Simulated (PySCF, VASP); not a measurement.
# How long does G₀W₀@PBE0 take for SiBrClF2?

The system is SiBrClF2 in a periodic box. A run at the G₀W₀@PBE0 level (5 atoms, 1×1×1 k mesh) needed 3.4 min in PySCF, on 2 threads of an Arm Neoverse V1, building on an earlier run.

Cell: 5 atoms, edges of 12.000 Å, angles of 90°. Single points, run with PySCF 2.14.0. Settings: Gaussian basis pob-tzvp-rev2 (all-electron); a 1×1×1 k mesh; no spin polarisation; integrals read from an earlier run. Each run used 2 threads of an Arm Neoverse V1.

| Method | Gap (eV) | Correlation energy (eV/atom) | Wall time | Notes |
| --- | --- | --- | --- | --- |
| RPA@PBE | – | −6.561 | 2.8 min | 21 frozen bands; time includes a second solve with a finite-size correction |
| G₀W₀@PBE0 | 13.73 | – | 3.4 min | 21 frozen bands |

No ratio is drawn from the two times, because of a start from an earlier run. The 13.73 eV of G₀W₀@PBE0 is a quasiparticle gap; its starting point has 9.01 eV.

The starting cell is the same as above. Relaxations of the atoms, computed with VASP 6.6.1. Settings: plane waves to 520 eV with PAW (Br, Cl, F, Si); a 1×1×1 k mesh; no spin polarisation. Each run used 1 MPI rank on an Intel Xeon 6975P-C (Granite Rapids).

| Method | Gap (eV) |
| --- | --- |
| revPBE | 6.11 |
| r²SCAN-D3(BJ) | 7.18 |

The gap is 1.07 eV wider with r²SCAN-D3(BJ) than with revPBE.

The cell is the same as at the start above. Single points with forces, stress and fields on a grid, run with VASP 6.6.1. Settings: a 1×1×1 k mesh; no spin polarisation. Each one ran with 1 MPI rank on an Intel Xeon 6975P-C (Granite Rapids).

| Method | Basis | Gap (eV) | Largest force (eV/Å) | Notes |
| --- | --- | --- | --- | --- |
| PBE | PAW (Br, Cl, F, Si), 520 eV | 6.32 | 0.878 |  |
| PBE0 | PAW (Br, Cl, F_s, Si), 400 eV | 8.48 | 0.721 | PRECFOCK = Fast |

The forces show that the atoms are well away from equilibrium.

The G₀W₀@PBE0 run was launched with `OMP_NUM_THREADS=2 python -u run.py > log`.

Each time is the wall time of a single run on a shared host, where other jobs can slow it. Gaps lie between the cell's highest filled and lowest empty level on the k mesh. Results belong to these settings; their convergence is not shown here.
